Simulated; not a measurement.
# Timings for Ga64SbAs63: PBE and r²SCAN

The system is a supercell of composition Ga64SbAs63 with a charge of +1 per cell. A run at the r²SCAN level (128 atoms, 2×2×2 shifted k mesh) took 93 s, on one NVIDIA H100 GPU and 4 threads of an AMD EPYC 7R13 (Zen 3). Every run below took under five minutes.

Cell: 128 atoms, edges of 16.023 Å, angles of 60°, 22.72 Å³ per atom. Single points with forces, run with an electronic-structure code. Settings: spin-polarised; total moment held. Each one ran with one NVIDIA H100 GPU and 4 threads of an AMD EPYC 7R13 (Zen 3).
- PBE (plane waves to 420 eV with PAW (an earlier set); 1×1×1 mesh; started from an earlier run): 5.9 s; gap 0.02 eV, largest force 0.053 eV/Å, net moment 1.00 μB
- r²SCAN (plane waves to 500 eV with PAW (an earlier set); 2×2×2 shifted mesh): 93 s; no gap, largest force 0.074 eV/Å, net moment 1.00 μB

No cost ratio is given, since the runs differ in settings.

Times are wall-clock times, each measured once on a host shared with other jobs, which makes it rough. Other jobs may have used the GPU too. The program was a development build of December 2026, and later builds may differ in speed. With spin, its times can include a search for a lower state. Gaps lie between the cell's highest filled and lowest empty level on the k mesh. Results belong to these settings; their convergence is not shown here.
